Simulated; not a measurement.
# What PBE and CCSD(T) cost for Li19

Li19 has 19 atoms, and is taken here with a charge of +1 and with spin multiplicity 1. A run at the CCSD(T)/def2-SVP level (171 basis functions) needed 3.1 min, on 4 threads of an Arm Neoverse V2, building on an earlier run.

Neighbour distances: Li–Li 2.68 to 3.18 Å. Single points, computed with an electronic-structure code. Settings: no search from other starts. Each one ran with 4 threads of an Arm Neoverse V2.

| Method | Basis | Energy (hartree) | Correlation energy (hartree) | HOMO–LUMO gap (eV) | Wall time | Notes |
| --- | --- | --- | --- | --- | --- | --- |
| PBE | def2-SVP (171 functions) | −142.30849 | – | 0.59 | 5.5 s | started from an earlier run |
| r²SCAN | def2-TZVP (266 functions) | −142.74162 | – | 0.69 | 14 s | started from an earlier run |
| HF | STO-3G (95 functions) | −139.36851 | – | 4.45 | 0.85 s |  |
| B3LYP | def2-TZVP (266 functions) | −142.91542 | – | 1.33 | 9.0 s | started from an earlier run |
| HSE06 | def2-TZVP (266 functions) | −142.48136 | – | 0.86 | 8.5 s | started from an earlier run |
| PBE0 | def2-SVP (171 functions) | −142.37959 | – | 1.48 | 6.5 s | started from an earlier run |
| MP2 | def2-TZVP (266 functions) | −142.31705 | −0.91044 | – | 8.0 s | no frozen orbitals; started from an earlier run |
| CCSD(T) | def2-SVP (171 functions) | −141.72851 | −0.45843 | – | 3.1 min | no frozen orbitals; started from an earlier run |

No ratio to PBE/def2-SVP is drawn for the higher levels, because of different settings or a start from an earlier run.

The CCSD(T)/def2-SVP run was launched with `dft run in.yaml --threads 4 --pin off --events-out ev --progress --plain --max-ram 4787MiB`.

Each time is the wall time of a single run on a shared host, where other jobs can slow it. The program was a development build of December 2026, and later builds may differ in speed. Results belong to these settings; their convergence is not shown here.
